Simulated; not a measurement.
# The cost of calculations on Ge48H18S

The system is a slab of composition Ge48H18S. A run at the HSE06-D3(BJ) level (67 atoms, 1×1×1 k mesh) took 14 s, on one NVIDIA H100 GPU and 4 threads of an AMD EPYC 7R13 (Zen 3). Every run below took under a minute.

Cell: 67 atoms, edges of 11.316, 11.316 and 23.742 Å, angles of 90°. Single points, run with an electronic-structure code. Settings: a 1×1×1 k mesh; no spin polarisation. Each run used one NVIDIA H100 GPU and 4 threads of an AMD EPYC 7R13 (Zen 3).
- PBE (plane waves to 420 eV with PAW; also forces): 2.9 s; gap 0.57 eV, largest force 0.271 eV/Å
- RPBE (plane waves to 420 eV with PAW; also forces): 2.7 s; gap 0.60 eV, largest force 0.346 eV/Å
- r²SCAN (plane waves to 500 eV with PAW; also forces): 5.5 s; gap 0.72 eV, largest force 0.371 eV/Å
- HSE06-D3(BJ) (plane waves to 420 eV with PAW): 14 s; gap 1.08 eV

No ratio to PBE is drawn for r²SCAN or HSE06-D3(BJ), since the runs differ in settings. From PBE to HSE06-D3(BJ) the gap goes from 0.57 to 1.08 eV.

Times are wall-clock times, each measured once on a host shared with other jobs, which makes it rough. Other jobs may have used the GPU too. The times of the program are those of a development build of December 2026. Gaps lie between the cell's highest filled and lowest empty level on the k mesh. Results belong to these settings; their convergence is not shown here.
